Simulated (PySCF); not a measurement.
# C2H4N2OSi at 5 levels of theory: results, times and hardware

C2H4N2OSi (SMILES N#CC=N[SiH2]O) has 10 atoms, and is taken here as neutral and with spin multiplicity 1. An NMR calculation at the B3LYP/pcSseg-2 level (279 basis functions) finished in 58 s in PySCF, on 1 thread of an Arm Neoverse V1. Every run below took under five minutes.

Neighbour distances include: Si–O 1.65 Å, Si–N 1.76 Å, C–N 1.16 to 1.26 Å, C–C 1.45 Å. NMR calculations, computed with PySCF 2.14.0 (with in-house routines). Settings: pcSseg-2 (279 functions); density fitting. Each run used 1 thread of an Arm Neoverse V1.

| Method | Mean C shielding (ppm) | Mean H shielding (ppm) | HOMO–LUMO gap (eV) | Wall time |
| --- | --- | --- | --- | --- |
| KT3 | 54.0 | 26.38 | 3.41 | 62 s |
| PBE | 41.8 | 25.99 | 3.17 | 56 s |
| B3LYP | 41.1 | 26.35 | 5.21 | 58 s |
| PBE0 | 44.4 | 26.17 | 5.65 | 33 s |
| mPW1PW91 | 43.9 | 26.24 | 5.67 | 34 s |

With matching settings and hardware, PBE0 took about 0.59 times as long as PBE. A ratio under one can come from fewer iterations or a quieter host. No ratio to PBE is drawn for B3LYP, because of possibly different loads on the hosts.

Each time is the wall time of a single run on a shared host, where other jobs can slow it. The results hold for the settings shown, and need not be converged.
